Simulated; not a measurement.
# C2H2BClO: results and run times by method

C2H2BClO (SMILES ClBC1=CO1) has 7 atoms, and is taken here as neutral and with spin multiplicity 1. A geometry optimisation at the B3LYP/STO-3G level (31 basis functions) finished in 15 s, on 1 thread of an Arm Neoverse V2. Every run below took under a minute.

Neighbour distances at the start include: B–Cl 1.78 Å, C–O 1.37 to 1.42 Å, C–C 1.43 Å, B–C 1.56 Å. Geometry optimisations, computed with an electronic-structure code.
- PBE-D4 (def2-SVP, 84 functions): 22 s on 2 threads of an Arm Neoverse V1; energy −636.93862 hartree, dipole 2.52 D
- B3LYP (STO-3G, 31 functions): 15 s on 1 thread of an Arm Neoverse V2; energy −630.28417 hartree, dipole 4.02 D

No ratio is drawn from the two times, since the runs differ in hardware and settings.

The B3LYP/STO-3G run was launched with `dft run input.yaml --threads 1 --pin off --max-ram 2048MiB --backend cpu --events-out ev --progress --plain --runs-dir out`.

Each time is the wall time of a single run on a shared host, where other jobs can slow it. The times of the program are those of a development build of December 2026. Unless noted, its times include a search for a lower state from other starts. Results belong to these settings; their convergence is not shown here.
